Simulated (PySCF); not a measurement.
# C2H2BF5O2: results and run times by method

C2H2BF5O2 (SMILES FC(F)OBOC(F)(F)F) has 12 atoms, and is taken here as neutral and with spin multiplicity 1. An NMR calculation at the PBE0/pcSseg-1 level (180 basis functions) needed 52 s in PySCF, on 1 thread of an Intel Xeon at 2.5 GHz.

Neighbour distances include: C–F 1.32 to 1.34 Å, C–O 1.35 to 1.37 Å, B–O 1.35 to 1.38 Å, C–H 1.10 Å. NMR calculations, computed with PySCF 2.14.0 (with in-house routines). Settings: pcSseg-1 (180 functions); density fitting. Each one ran with 1 thread of an Intel Xeon at 2.5 GHz.

| Method | Mean C shielding (ppm) | Mean H shielding (ppm) | HOMO–LUMO gap (eV) | Wall time | Notes |
| --- | --- | --- | --- | --- | --- |
| PBE | 53.7 | 25.38 | 7.14 | 79 s |  |
| PBE0 | 62.8 | 25.55 | 9.92 | 52 s | continuum solvent, cyclohexane |

No cost ratio is given, since the runs differ in settings.

Times are wall-clock times, each measured once on a shared host, where other jobs can slow it. The results hold for the settings shown, and need not be converged.
